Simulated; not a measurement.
# C3H4BN at 2 levels of theory: results, times and hardware

C3H4BN has 9 atoms, and is taken here with a charge of −1 and with spin multiplicity 2. A run at the ωB97X/def2-SVPD level (132 basis functions) finished in 28 s, on 2 threads of an Intel Xeon at 2.7 GHz.

Neighbour distances include: C–N 1.24 Å, C–C 1.21 Å, B–N 1.36 Å, B–C 1.53 Å. Single point, run with an electronic-structure code. Settings: cc-pVTZ-DK (206 functions); unrestricted. B97M-V took 53 s on 2 threads of an Intel Xeon at 2.7 GHz. Result: energy −196.38505 hartree.

Another geometry was used too. Neighbour distances include: C–N 1.21 Å, C–C 1.16 Å, B–N 1.44 Å, B–C 1.49 Å. The geometry need not be a minimum. Single point, computed with an electronic-structure code. Settings: def2-SVPD (132 functions); restricted open-shell. ωB97X took 28 s on 2 threads of an Intel Xeon at 2.7 GHz. Result: energy −196.00846 hartree.

The ωB97X/def2-SVPD run was launched with `dft run in.yaml --threads 2 --pin off --events-out ev --progress --plain --max-ram 4352MiB`.

Times are wall-clock times, each measured once on a shared host, where other jobs can slow it. The times of the program are those of a development build of December 2026. Unless noted, its times include a search for a lower state from other starts. Results belong to these settings; their convergence is not shown here.
